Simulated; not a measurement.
# Timings for AlSiNH5Cl3: r²SCAN and B3LYP

AlSiNH5Cl3 (SMILES [SiH3][NH2+][Al-]([Cl])([Cl])[Cl]) has 11 atoms, and is taken here as neutral and with spin multiplicity 3, which need not be its ground state. A run at the B3LYP/def2-SVP level (129 basis functions) needed 28 s, on 4 threads of an Intel Xeon Platinum 8259CL (Cascade Lake).

Neighbour distances include: Al–Cl 2.11 to 2.12 Å, Si–N 1.81 Å, Al–N 2.00 Å, Si–H 1.47 to 1.48 Å. Single point, run with an electronic-structure code. Settings: def2-SVP (129 functions); restricted open-shell. B3LYP took 28 s on 4 threads of an Intel Xeon Platinum 8259CL (Cascade Lake). Result: energy −1969.73630 hartree.

Another geometry was used too. Neighbour distances include: Al–Cl 2.05 to 2.06 Å, Si–N 1.79 Å, Al–N 2.16 Å, Si–H 1.46 to 1.47 Å. Single point, run with an electronic-structure code. Settings: def2-SVP (129 functions); unrestricted; no search from other starts. r²SCAN-D4 took 6.3 s on 2 threads of an Intel Xeon 6975P-C (Granite Rapids). Result: energy −1969.49252 hartree.

The B3LYP run was launched with `dft run in.yaml --threads 4 --pin off --events-out ev --progress --plain --max-ram 11315MiB`.

Each time is the wall time of a single run on a shared host, where other jobs can slow it. The program was a development build of December 2026, and later builds may differ in speed. Unless noted, its times include a search for a lower state from other starts. The results hold for the settings shown, and need not be converged.
